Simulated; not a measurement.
# In2SiH4Cl: results and run times by method

In2SiH4Cl (SMILES Cl[SiH2][In+][InH2]) has 8 atoms, and is taken here with a charge of +1 and with spin multiplicity 1. A run at the CCSD(T)/def2-SVP level (108 basis functions) took 9.6 s, on 2 threads of an Intel Xeon Platinum 8488C (Sapphire Rapids).

Neighbour distances include: In–In 3.04 Å, In–Si 2.66 Å, Si–Cl 2.14 Å, In–H 1.72 Å. Single points, run with an electronic-structure code. Settings: core potential. Each run used 2 threads of an Intel Xeon Platinum 8488C (Sapphire Rapids).

| Method | Basis | Energy (hartree) | Correlation energy (hartree) | Wall time | Notes |
| --- | --- | --- | --- | --- | --- |
| MP2 | def2-TZVPP (240 functions) | −1129.87957 | −0.85009 | 7.8 s | 18 frozen orbitals |
| CCSD(T) | def2-SVP (108 functions) | −1129.20191 | −0.44574 | 9.6 s | 18 frozen orbitals |

No cost ratio is given, since the runs differ in settings.

The CCSD(T)/def2-SVP run was launched with `dft run input.yaml --threads 2 --pin off --max-ram 4350MiB --events-out events.jsonl --progress --plain --runs-dir runs`.

Times are wall-clock times, each measured once on a host shared with other jobs, which makes it rough. The program was a development build of December 2026, and later builds may differ in speed. Unless noted, its times include a search for a lower state from other starts. The results hold for the settings shown, and need not be converged.
